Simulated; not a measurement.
# CdZnS2: results and run times by method

The system is a crystal of composition CdZnS2. A run at the HSE06 level (4 atoms, 4×4×4 k mesh) finished in 25 s, on 4 threads of an Arm Neoverse N1. Every run below took under a minute.

Cell: 4 atoms, space group R-3m, edges of 6.477 Å, angles of 33.3°, 18.20 Å³ per atom. Single points with forces and stress, run with an electronic-structure code. Settings: no spin polarisation.

| Method | Basis | k mesh | Gap (eV) | Pressure (GPa) | Largest force (eV/Å) | Wall time | Hardware | Notes |
| --- | --- | --- | --- | --- | --- | --- | --- | --- |
| PBE | PAW, 420 eV | 8×8×8 | 0.10 | 1.9 | 0.033 | 4.3 s | 2 threads, Arm Neoverse V1 | also bands on a path |
| r²SCAN | PAW, 500 eV | 6×6×6 | 0.50 | 0.0 | 0.003 | 4.6 s | 4 threads, Arm Neoverse N1 |  |
| HSE06 | PAW, 420 eV | 4×4×4 | 1.03 | 0.6 | 0.035 | 25 s | 4 threads, Arm Neoverse N1 |  |

No ratio to PBE is drawn for r²SCAN or HSE06, since the runs differ in hardware and settings.

The HSE06 run was launched with `dft run input.yaml --threads 4 --pin off --max-ram 3686MiB --backend cpu --events-out ev --progress --plain --runs-dir out`.

Times are wall-clock times, each measured once on a shared host, where other jobs can slow it. The program was a development build of December 2026, and later builds may differ in speed. Gaps are read on the k mesh, which can miss the band edges. Results belong to these settings; their convergence is not shown here.
